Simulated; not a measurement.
# Timings for CH5GaSi2: HF and r²SCAN

CH5GaSi2 has 9 atoms, and is taken here as neutral and with spin multiplicity 1. A run at the r²SCAN-D4/def2-SVP level (107 basis functions) took 1.4 s, on 2 threads of an Intel Xeon Platinum 8488C (Sapphire Rapids).

Neighbour distances include: Ga–C 2.19 Å, Si–Si 2.34 Å, Si–C 1.89 Å, Si–H 1.48 to 1.51 Å. Single points, run with an electronic-structure code. Hardware for each run: 2 threads of an Intel Xeon Platinum 8488C (Sapphire Rapids).
- r²SCAN-D4 (def2-SVP, 107 functions; no search from other starts): 1.4 s; energy −2544.31267 hartree, HOMO–LUMO gap 0.58 eV
- HF (STO-3G, 46 functions): 0.74 s; energy −2512.26013 hartree

No cost ratio is given, since the runs differ in settings.

The r²SCAN-D4/def2-SVP run was launched with `dft run input.yaml --threads 2 --pin off --max-ram 4350MiB --events-out events.jsonl --progress --plain --runs-dir runs`.

Each time is the wall time of a single run on a host shared with other jobs, which makes it rough. The times of the program are those of a development build of December 2026. Unless noted, its times include a search for a lower state from other starts. Results belong to these settings; their convergence is not shown here.
